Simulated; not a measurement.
# How long does CCSD(T) take for CH6N2O2W?

CH6N2O2W (SMILES C[O][W](=[NH])(=[NH])[OH]) has 12 atoms, and is taken here as neutral and with spin multiplicity 3, which need not be its ground state. A run at the CCSD(T)/def2-SVP level (132 basis functions) finished in 6.2 min, on 2 threads of an Arm Neoverse V1.

Neighbour distances include: W–O 1.90 to 1.91 Å, W–N 1.83 Å, C–O 1.39 Å, O–H 0.96 Å. Single points, run with an electronic-structure code. Settings: unrestricted; core potential. Hardware for each run: 2 threads of an Arm Neoverse V1.
- MP2 (def2-TZVPP, 295 functions; 5 frozen orbitals): 64 s; energy −368.02688 hartree, correlation energy −1.49258 hartree
- CCSD(T) (def2-SVP, 132 functions; 5 frozen orbitals): 6.2 min; energy −367.36330 hartree, correlation energy −1.22542 hartree

No cost ratio is given, since the runs differ in settings. ⟨S²⟩ of the unrestricted determinant reaches 2.29, against 2.00 for a pure spin state.

Another geometry was used too. Neighbour distances include: W–O 1.88 to 1.91 Å, W–N 1.75 Å, C–O 1.40 Å, O–H 0.96 Å. Single point, run with an electronic-structure code. Settings: def2-SVP (132 functions); unrestricted; core potential. ωB97X-V took 43 s on 4 threads of an Arm Neoverse V2. Result: energy −368.32285 hartree.

The CCSD(T)/def2-SVP run was launched with `dft run input.yaml --threads 2 --pin off --max-ram 6090MiB --events-out events.jsonl --progress --plain --runs-dir runs`.

Times are wall-clock times, each measured once on a shared host, where other jobs can slow it. The program was a development build of December 2026, and later builds may differ in speed. Unless noted, its times include a search for a lower state from other starts. The results hold for the settings shown, and need not be converged.
